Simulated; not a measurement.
# What r²SCAN and HSE06 cost for Li32GeF31

The system is a supercell of composition Li32GeF31 with a charge of −2 per cell. A run at the HSE06 level (64 atoms, 1×1×1 shifted k mesh) took 13 s, on one NVIDIA GB200 GPU and 8 threads of an Arm Neoverse V2.

Cell: 64 atoms, edges of 8.015 Å, angles of 90°, 8.05 Å³ per atom. Single points with forces, populations and analysis of states, computed with an electronic-structure code. Settings: a 1×1×1 shifted k mesh; spin-polarised; symmetry off. Each run used one NVIDIA GB200 GPU and 8 threads of an Arm Neoverse V2.

| Method | Basis | Gap (eV) | Largest force (eV/Å) | Net moment (μB) | Wall time |
| --- | --- | --- | --- | --- | --- |
| r²SCAN | PAW, 500 eV | 0.98 | 0.114 | 1.00 | 3.3 s |
| HSE06 | PAW, 420 eV | 1.66 | 0.095 | 1.00 | 13 s |

No cost ratio is given, since the runs differ in settings.

The HSE06 run was launched with `dft run in.yaml --threads 8 --pin off --max-ram 118750MiB --runs-dir r --events-out ev --progress --plain --backend cuda --devices 0, --max-vram 170GiB`.

Each time is the wall time of a single run on a shared host, where other jobs can slow it. Other jobs may have used the GPU too. The times of the program are those of a development build of December 2026. With spin, its times can include a search for a lower state. Gaps lie between the cell's highest filled and lowest empty level on the k mesh. The 1×1×1 mesh is coarse, and a denser one would cost more. Results belong to these settings; their convergence is not shown here.
